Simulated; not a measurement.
# The cost of calculations on CH7F2NSi2

CH7F2NSi2 has 13 atoms, and is taken here with a charge of +1 and with spin multiplicity 2. A run at the CCSD(T)/def2-TZVPP level (306 basis functions) finished in 31 s, on one NVIDIA H100 GPU and 2 threads of an AMD EPYC 7R13 (Zen 3).

Neighbour distances include: Si–F 1.60 Å, Si–N 1.71 to 1.72 Å, Si–C 1.85 Å, Si–H 1.48 Å. Single points, computed with an electronic-structure code. Settings: unrestricted. Each run used one NVIDIA H100 GPU and 2 threads of an AMD EPYC 7R13 (Zen 3).

| Method | Basis | Energy (hartree) | Correlation energy (hartree) | Wall time | Notes |
| --- | --- | --- | --- | --- | --- |
| PBE-D4 | def2-TZVPP (306 functions) | −875.11516 | – | 9.0 s |  |
| r²SCAN-D4 | def2-TZVPP (306 functions) | −875.53927 | – | 15 s |  |
| B3LYP-D4 | def2-TZVPP (306 functions) | −875.78196 | – | 7.5 s |  |
| PBE0-D4 | def2-TZVPP (306 functions) | −875.17300 | – | 9.0 s |  |
| ωB97M-V | def2-TZVPP (306 functions) | −875.57491 | – | 13 s |  |
| B2PLYP | def2-TZVPP (306 functions) | −875.28895 | – | 9.0 s | 14 frozen orbitals |
| MP2 | def2-QZVPP (578 functions) | −874.36344 | −1.16192 | 34 s | 14 frozen orbitals |
| CCSD(T) | def2-TZVPP (306 functions) | −874.32906 | −1.16123 | 31 s | 14 frozen orbitals |

No ratio to PBE-D4/def2-TZVPP is drawn for the higher levels, because of different settings or searches for a lower state.

The CCSD(T)/def2-TZVPP run was launched with `dft run in.yaml --threads 2 --pin off --events-out ev --progress --plain --max-ram 32768MiB --backend cuda --devices 0, --max-vram 18GiB`.

Times are wall-clock times, each measured once on a host shared with other jobs, which makes it rough. Other jobs may have used the GPU too. The program was a development build of December 2026, and later builds may differ in speed. Unless noted, its times include a search for a lower state from other starts. Results belong to these settings; their convergence is not shown here.
